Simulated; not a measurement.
# CH3LiSe at 6 levels of theory: results, times and hardware

CH3LiSe has 6 atoms, and is taken here as neutral and with spin multiplicity 1. A run at the CCSD(T)/def2-TZVPP level (140 basis functions) took 8.0 s, on 2 threads of an Intel Xeon 6975P-C (Granite Rapids). Every run below took under ten seconds.

Neighbour distances: C–Se 1.68 Å, Li–C 1.84 Å, Se–H 1.54 to 1.58 Å. Single points, computed with an electronic-structure code. Settings: def2-TZVPP (140 functions). Each one ran with 2 threads of an Intel Xeon 6975P-C (Granite Rapids).

| Method | Energy (hartree) | Correlation energy (hartree) | HOMO–LUMO gap (eV) | Wall time | Notes |
| --- | --- | --- | --- | --- | --- |
| PBE-D4 | −2448.31462 | – | – | 0.75 s |  |
| r²SCAN-D4 | −2448.70322 | – | – | 1.4 s |  |
| B3LYP-D4 | −2448.79077 | – | – | 1.1 s |  |
| PBE0-D4 | −2448.38576 | – | 3.52 | 1.0 s |  |
| ωB97M-V | −2448.55404 | – | – | 3.1 s |  |
| CCSD(T) | −2447.19783 | −0.58031 | – | 8.0 s | 10 frozen orbitals |

On like hardware and at like settings, ωB97M-V took about 2.1 times as long as r²SCAN-D4, and CCSD(T) about 5.5 times.

The CCSD(T) run was launched with `dft run in.yaml --threads 2 --pin off --events-out ev --progress --plain --max-ram 4352MiB`.

Each time is the wall time of a single run on a host shared with other jobs, which makes it rough. The program was a development build of December 2026, and later builds may differ in speed. Unless noted, its times include a search for a lower state from other starts. Results belong to these settings; their convergence is not shown here.
